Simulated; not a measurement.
The cost of calculations on CuGa15N15

The system is a supercell of composition CuGa15N15 with a charge of +1 per cell. A run at the HSE06 level (31 atoms, 1×1×1 shifted k mesh) finished in 54 s, on 8 threads of an Intel Xeon Platinum 8488C (Sapphire Rapids), building on an earlier run. Every run below took under a minute.

Cell: 31 atoms, edges of 6.437, 6.437 and 10.487 Å, angles of 90°, 90° and 120°, 12.14 Å³ per atom. Single points with forces, run with an electronic-structure code. Settings: a 1×1×1 shifted k mesh; no spin polarisation. Each one ran with 8 threads of an Intel Xeon Platinum 8488C (Sapphire Rapids).

Method  Basis                         Gap (eV)  Largest force (eV/Å)  Wall time  Notes
PBE     PAW (an earlier set), 550 eV  0.95      0.020                 6.3 s
r²SCAN  PAW (an earlier set), 500 eV  1.05      0.262                 7.8 s
HSE06   PAW (an earlier set), 420 eV  2.08      0.536                 54 s       started from an earlier run; also populations and analysis of states

No ratio to PBE is drawn for r²SCAN or HSE06, since the runs differ in settings. At one k point in this cell, the results of HSE06 may be off.

The HSE06 run was launched with:
    dft run input.yaml --threads 8 --pin off --max-ram 18841MiB --backend cpu --events-out ev --progress --plain --runs-dir out

Each time is the wall time of a single run on a host shared with other jobs, which makes it rough. The times of the program are those of a development build of December 2026. Gaps lie between the cell's highest filled and lowest empty level on the k mesh. The 1×1×1 mesh is coarse, and a denser one would cost more. Results belong to these settings; their convergence is not shown here.
